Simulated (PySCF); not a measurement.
# Timings for C5H5Ho: TPSS and TPSSh

C5H5Ho has 11 atoms, and is taken here with a charge of +2 and with spin multiplicity 1. A run at the TPSSh level (128 basis functions) took 12 s in PySCF, on 2 threads of an Intel Xeon 6975P-C (Granite Rapids), building on an earlier run. Every run below took under a minute.

Neighbour distances: Ho–C 2.49 Å, C–C 1.42 Å, C–H 1.10 Å. Single points with forces, computed with PySCF 2.14.0. Settings: Ho lcecp-1-SVP with ECP56, C def2-SVP, H def2-SVP (128 functions); density fitting; 10 f electrons in the core, outside the multiplicity; started from an earlier run. Hardware for each run: 2 threads of an Intel Xeon 6975P-C (Granite Rapids).
- TPSS: 15 s; energy −230.47607 hartree, HOMO–LUMO gap 3.20 eV
- TPSSh: 12 s; energy −230.45177 hartree, HOMO–LUMO gap 3.97 eV

No ratio is drawn from the two times, because of a start from an earlier run.

The TPSSh run was launched with `OMP_NUM_THREADS=2 python run.py`.

Times are wall-clock times, each measured once on a host shared with other jobs, which makes it rough. The results hold for the settings shown, and need not be converged.
